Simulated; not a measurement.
How long does HSE06 take for InSb?

The system is a crystal of composition InSb. A run at the HSE06 level (4 atoms, 6×6×2 k mesh) needed 80 s, on 4 threads of an Arm Neoverse N1. Every run below took under ten minutes.

Cell: 4 atoms, space group P6_3mc, edges of 4.625, 4.625 and 7.610 Å, angles of 90°, 90° and 120°, 35.24 Å³ per atom. Single points with forces and stress, run with an electronic-structure code. Settings: no spin polarisation.

Method  Basis        k mesh  Gap (eV)  Pressure (GPa)  Largest force (eV/Å)  Wall time  Hardware                                                 Notes
PBE     PAW, 420 eV  6×6×2   none      1.5             0.031                 2.9 s      4 threads, Arm Neoverse N1
r²SCAN  PAW, 500 eV  6×6×4   0.05      0.0             0.000                 12 s       4 threads, Intel Xeon at 2.5 GHz (Skylake/Cascade Lake)  also bands on a path and fields on a grid
HSE06   PAW, 420 eV  6×6×2   0.27      −0.3            0.000                 80 s       4 threads, Arm Neoverse N1
HSE06   PAW, 420 eV  6×6×2   0.27      −0.3            0.000                 53 s       1 × NVIDIA H100 + 2 threads, AMD EPYC 7R13 (Zen 3)       also bands on a path
PBE0    PAW, 420 eV  6×6×2   0.81      −0.4            0.001                 3.2 min    2 threads, Arm Neoverse V1                               also bands on a path

With matching settings and hardware, HSE06 (CPU) took about 27 times as long as PBE. No ratio to PBE is drawn for r²SCAN, HSE06 (GPU) or PBE0, since the runs differ in hardware and settings. HSE06 (CPU) gives a gap of 0.27 eV where PBE gives none.

The starting cell is the same as above. Relaxation of cell and atoms, run with an electronic-structure code. Further output: fields on a grid. Settings: plane waves to 420 eV with PAW; a 6×6×2 k mesh; no spin polarisation. HSE06 took 5.4 min on 2 threads of an Arm Neoverse V1. Result: relaxed volume 35.03 Å³/atom, gap 0.32 eV.

Starting cell: 4 atoms, space group P6_3mc, edges of 4.684, 4.684 and 7.700 Å, angles of 90°, 90° and 120°, 36.58 Å³ per atom. Relaxations of cell and atoms, run with an electronic-structure code. Settings: a 6×6×4 k mesh; no spin polarisation. Each one ran with 2 threads of an Arm Neoverse V1.

Method  Basis        Relaxed volume (Å³/atom)  Gap (eV)  Wall time
LDA     PAW, 420 eV  33.57                     none      21 s
r²SCAN  PAW, 500 eV  35.24                     0.05      42 s

No cost ratio is given, since the runs differ in settings.

The HSE06 (single point, CPU) run was launched with:
    dft run input.yaml --threads 4 --pin off --max-ram 3686MiB --backend cpu --events-out ev --progress --plain --runs-dir out

Times are wall-clock times, each measured once on a shared host, where other jobs can slow it. Other jobs may have used the GPU too. The times of the program are those of a development build of December 2026. Gaps are read on the k mesh, which can miss the band edges. Results belong to these settings; their convergence is not shown here.
